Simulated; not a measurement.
# Timings for LiAg: ωB97X and r²SCAN0

LiAg has 2 atoms, and is taken here with a charge of −1 and with spin multiplicity 2. A run at the r²SCAN0/x2c-TZVPPall level (98 basis functions) took 6.0 s, on 2 threads of an AMD EPYC 7R13 (Zen 3). Every run below took under ten seconds.

Neighbour distances: Li–Ag 2.40 Å. Single point with forces, run with an electronic-structure code. Settings: x2c-TZVPPall (98 functions); unrestricted. r²SCAN0 took 6.0 s on 2 threads of an AMD EPYC 7R13 (Zen 3). Result: energy −5323.01313 hartree.

Another geometry was used too. Neighbour distances: Li–Ag 2.33 Å. The geometry need not be a minimum. Single point with forces, computed with an electronic-structure code. Settings: def2-SVP (40 functions); unrestricted; core potential. ωB97X took 1.1 s on 2 threads of an AMD EPYC 7R13 (Zen 3). Result: energy −154.49118 hartree.

The r²SCAN0/x2c-TZVPPall run was launched with `dft run in.yaml --threads 2 --pin off --events-out ev --progress --plain --max-ram 32768MiB --backend cpu`.

Each time is the wall time of a single run on a host shared with other jobs, which makes it rough. The times of the program are those of a development build of December 2026. Unless noted, its times include a search for a lower state from other starts. The results hold for the settings shown, and need not be converged.
